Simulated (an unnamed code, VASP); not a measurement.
# MoS2 at 2 levels of theory: results, times and hardware

The system is a crystal of composition MoS2. A relaxation of cell and atoms at the r²SCAN+rVV10 level (6 atoms, 6×6×6 k mesh) needed 5.0 min in the unnamed code, on 2 threads of an AMD EPYC 7R13 (Zen 3).

Starting cell: 6 atoms, space group Ibam, edges of 6.357 Å, angles of 127.8°, 77.6° and 127.1°, 26.19 Å³ per atom. Relaxation of cell and atoms, computed with the unnamed code. Settings: plane waves to 500 eV with PAW; a 6×6×6 k mesh; no spin polarisation. r²SCAN+rVV10 took 5.0 min on 2 threads of an AMD EPYC 7R13 (Zen 3). Result: relaxed volume 25.54 Å³/atom, no gap.

The cell is the same as at the start above. Single point with forces and stress, computed with VASP 6.6.1. Settings: plane waves to 520 eV with PAW (Mo_sv, S); a 6×6×6 k mesh; no spin polarisation; PBEsol. Result: gap 0.01 eV, pressure 0.0 GPa.

The r²SCAN+rVV10 run was launched with `dft run input.yaml --threads 2 --pin off --max-ram 29491MiB --backend cpu --events-out ev --progress --plain --runs-dir out`.

Times are wall-clock times, each measured once on a host shared with other jobs, which makes it rough. The unnamed code was a development build of December 2026, and later builds may differ in speed. Gaps are read on the k mesh, which can miss the band edges. Results belong to these settings; their convergence is not shown here.
